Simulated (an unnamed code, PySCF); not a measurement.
# The cost of calculations on C5H3PS

C5H3PS (SMILES C#Cc1cpcs1) has 10 atoms, and is taken here as neutral and with spin multiplicity 1.

Neighbour distances: C–S 1.71 to 1.74 Å, C–P 1.71 to 1.76 Å, C–C 1.20 to 1.40 Å, C–H 1.05 to 1.08 Å. Single points, run with the unnamed code. Each one ran with 2 threads of an Intel Xeon at 2.7 GHz.

| Method | Basis | Energy (hartree) | Wall time | Notes |
| --- | --- | --- | --- | --- |
| r²SCAN-D4 | def2-SVP (121 functions) | −931.26147 | 3.3 s | no search from other starts |
| HF | STO-3G (46 functions) | −918.74671 | 0.61 s |  |

No cost ratio is given, since the runs differ in settings.

Neighbour distances: C–S 1.71 to 1.74 Å, C–P 1.71 to 1.76 Å, C–C 1.20 to 1.40 Å, C–H 1.05 to 1.08 Å. NMR calculation with field gradients, run with PySCF 2.14.0 (with in-house routines). Settings: pcSseg-1 (148 functions); density fitting; PBE0. Result: mean C shielding 56.3 ppm, mean H shielding 24.84 ppm, HOMO–LUMO gap 5.07 eV.

The r²SCAN-D4/def2-SVP run was launched with `dft run input.yaml --threads 2 --pin off --max-ram 4350MiB --events-out events.jsonl --progress --plain --runs-dir runs`.

Each time is the wall time of a single run on a host shared with other jobs, which makes it rough. The times of the unnamed code are those of a development build of December 2026. Unless noted, its times include a search for a lower state from other starts. The results hold for the settings shown, and need not be converged.
